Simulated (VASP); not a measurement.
MnCoGa2: results and run times by method

The system is a crystal of composition MnCoGa2. A run at the r²SCAN+U level (4 atoms, 5×5×5 k mesh) needed 94 s in VASP, with 1 MPI rank on an Intel Xeon Platinum 8252C (Skylake/Cascade Lake).

Cell: 4 atoms, space group Fm-3m, edges of 4.092 Å, angles of 60°, 12.12 Å³ per atom. Single point with fields on a grid, computed with VASP 6.6.1. Settings: plane waves to 660 eV with PAW (Co, Ga_d, Mn_pv); a 5×5×5 k mesh; no spin polarisation. r²SCAN+U (U = 1.32 eV on Co, 6.41 eV on Mn) took 94 s with 1 MPI rank on an Intel Xeon Platinum 8252C (Skylake/Cascade Lake). Result: no gap, pressure 4.6 GPa.

The time of r²SCAN+U includes a first step with PBE, which took 27 s.

Another cell: 4 atoms, space group Fm-3m, edges of 4.132 Å, angles of 60°, 12.47 Å³ per atom. Single point with populations and field gradients, computed with VASP 6.6.1. Settings: plane waves to 520 eV with PAW (Co, Ga_d, Mn_pv); a 12×12×12 k mesh; spin-polarised. PBE took 6.3 min with 1 MPI rank on an Intel Xeon Platinum 8375C (Ice Lake). Result: no gap, pressure 5.6 GPa, net moment 3.22 μB.

Each step of the r²SCAN+U run was launched with:
    mpirun -np 1 vasp_std > vasp.out

Each time is the wall time of a single run on a host shared with other jobs, which makes it rough. Results belong to these settings; their convergence is not shown here.
